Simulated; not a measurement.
# Na6: results and run times by method

Na6 has 6 atoms, and is taken here as neutral and with spin multiplicity 1. A run at the CCSD(T)/def2-SVP level (90 basis functions) finished in 8.0 s, on 4 threads of an Arm Neoverse V2, building on an earlier run. Every run below took under a minute.

Neighbour distances: Na–Na 3.40 to 3.62 Å. Single points, run with an electronic-structure code. Settings: no search from other starts; started from an earlier run. Each run used 4 threads of an Arm Neoverse V2.

| Method | Basis | Energy (hartree) | Correlation energy (hartree) | HOMO–LUMO gap (eV) | Wall time | Notes |
| --- | --- | --- | --- | --- | --- | --- |
| LDA | def2-TZVP (192 functions) | −968.71533 | – | 1.21 | 1.4 s |  |
| revPBE | def2-TZVP (192 functions) | −973.54326 | – | 1.21 | 2.9 s |  |
| B97M-V | def2-TZVP (192 functions) | −973.54692 | – | 1.19 | 13 s |  |
| r²SCAN | def2-TZVP (192 functions) | −973.58211 | – | 1.32 | 5.5 s |  |
| HF | def2-TZVP (192 functions) | −971.13441 | – | 4.47 | 1.9 s |  |
| HSE06 | def2-TZVP (192 functions) | −973.14589 | – | 1.45 | 3.7 s |  |
| PBE0 | def2-TZVP (192 functions) | −973.17473 | – | 2.06 | 3.4 s |  |
| ωB97X-V | def2-TZVP (192 functions) | −973.54929 | – | 4.59 | 12 s |  |
| PBE-QIDH | def2-TZVP (192 functions) | −972.94346 | – | – | 5.5 s | 6 frozen orbitals |
| MP2 | def2-TZVP (192 functions) | −972.19687 | −1.06239 | – | 2.7 s | 6 frozen orbitals |
| RPA@PBE | def2-TZVP (192 functions) | −972.74221 | −1.63864 | – | 6.0 s | 6 frozen orbitals |
| CCSD(T) | def2-SVP (90 functions) | −970.88180 | −0.10129 | – | 8.0 s | 6 frozen orbitals |

No ratio to LDA/def2-TZVP is drawn for the higher levels, because of different settings or a start from an earlier run.

The CCSD(T)/def2-SVP run was launched with `dft run in.yaml --threads 4 --pin off --events-out ev --progress --plain --max-ram 3916MiB`.

Each time is the wall time of a single run on a host shared with other jobs, which makes it rough. The program was a development build of December 2026, and later builds may differ in speed. The results hold for the settings shown, and need not be converged.
